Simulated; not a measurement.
# The cost of calculations on B6Cl4

B6Cl4 has 10 atoms, and is taken here as neutral and with spin multiplicity 1. A run at the CCSD(T)/def2-SVP level (156 basis functions) needed 43 s, on 4 threads of an Arm Neoverse V2, building on an earlier run. Every run below took under a minute.

Neighbour distances: B–Cl 1.71 to 1.74 Å, B–B 1.53 to 1.78 Å. Single points, computed with an electronic-structure code. Settings: no search from other starts. Each run used 4 threads of an Arm Neoverse V2.

| Method | Basis | Energy (hartree) | Correlation energy (hartree) | HOMO–LUMO gap (eV) | Dipole (D) | Wall time | Notes |
| --- | --- | --- | --- | --- | --- | --- | --- |
| PBE-D4 | def2-TZVP (334 functions) | −1989.11311 | – | 2.31 | 0.33 | 7.5 s | started from an earlier run; also forces |
| revPBE-D4 | def2-TZVP (334 functions) | −1989.74491 | – | 2.34 | – | 6.5 s | started from an earlier run |
| r²SCAN-D4 | def2-TZVP (334 functions) | −1989.86684 | – | 2.63 | – | 13 s | started from an earlier run |
| HF | STO-3G (66 functions) | −1964.54863 | – | 11.27 | – | 0.40 s |  |
| PBE0-D4 | def2-TZVP (334 functions) | −1989.27733 | – | 4.08 | – | 16 s | started from an earlier run |
| ωB97X-V | def2-TZVP (334 functions) | −1989.75266 | – | 8.23 | – | 24 s | started from an earlier run |
| B2PLYP | def2-TZVP (334 functions) | −1989.38848 | – | – | – | 21 s | 26 frozen orbitals; started from an earlier run |
| MP2 | def2-TZVP (334 functions) | −1987.53594 | −1.32376 | – | – | 12 s | 26 frozen orbitals; started from an earlier run |
| CCSD(T) | def2-SVP (156 functions) | −1986.57349 | −1.14151 | – | – | 43 s | 26 frozen orbitals; started from an earlier run |

No ratio to PBE-D4/def2-TZVP is drawn for the higher levels, since the runs differ in settings.

The CCSD(T)/def2-SVP run was launched with `dft run in.yaml --threads 4 --pin off --events-out ev --progress --plain --max-ram 4787MiB`.

Times are wall-clock times, each measured once on a host shared with other jobs, which makes it rough. The program was a development build of December 2026, and later builds may differ in speed. The results hold for the settings shown, and need not be converged.
